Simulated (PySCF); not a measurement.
# What PBE and CCSD(T) cost for C3H12GaN

C3H12GaN has 17 atoms, and is taken here as neutral and with spin multiplicity 1. A run at the CCSD(T)/def2-SVP level (148 basis functions) took 2.3 min in PySCF, on 8 threads of an Arm Neoverse V2.

Neighbour distances include: Ga–N 2.00 Å, Ga–C 1.97 to 2.27 Å, Ga–H 1.87 Å, N–H 1.01 Å. The geometry comes from a search for a transition state. Single points, computed with PySCF 2.14.0. Settings: density fitting. Hardware for each run: 8 threads of an Arm Neoverse V2.

| Method | Basis | Energy (hartree) | Correlation energy (hartree) | HOMO–LUMO gap (eV) | Dipole (D) | Wall time | Notes |
| --- | --- | --- | --- | --- | --- | --- | --- |
| PBE-D4 | def2-TZVPP (340 functions) | −2100.67032 | – | 5.19 | 1.29 | 18 s |  |
| SVWN5 | def2-TZVPP (340 functions) | −2096.56631 | – | 5.21 | 1.29 | 14 s |  |
| r²SCAN-D4 | def2-TZVPP (340 functions) | −2101.08452 | – | 6.06 | 1.30 | 40 s |  |
| B3LYP-D4 | def2-TZVPP (340 functions) | −2101.28079 | – | 6.65 | 1.29 | 19 s |  |
| PBE0-D4 | def2-TZVPP (340 functions) | −2100.73700 | – | 7.19 | 1.28 | 18 s |  |
| ωB97M-V | def2-TZVPP (340 functions) | −2100.97876 | – | 10.73 | 1.30 | 65 s |  |
| PBE-QIDH | def2-TZVPP (340 functions) | −2100.37006 | – | – | – | 20 s | 13 frozen orbitals |
| MP2 | def2-TZVPP (340 functions) | −2099.35012 | −1.04151 | – | – | 7.2 s | 13 frozen orbitals |
| CCSD(T) | def2-SVP (148 functions) | −2098.81110 | −0.95208 | – | – | 2.3 min | 13 frozen orbitals |

On like hardware and at like settings, ωB97M-V/def2-TZVPP took about 3.5 times as long as PBE-D4/def2-TZVPP, PBE-QIDH/def2-TZVPP about 1.1 times and MP2/def2-TZVPP about 0.39 times. A ratio under one can come from fewer iterations or a quieter host. No ratio to PBE-D4/def2-TZVPP is drawn for CCSD(T)/def2-SVP, since the runs differ in settings.

The CCSD(T)/def2-SVP run was launched with `python input.py`.

Times are wall-clock times, each measured once on a host shared with other jobs, which makes it rough. The results hold for the settings shown, and need not be converged.
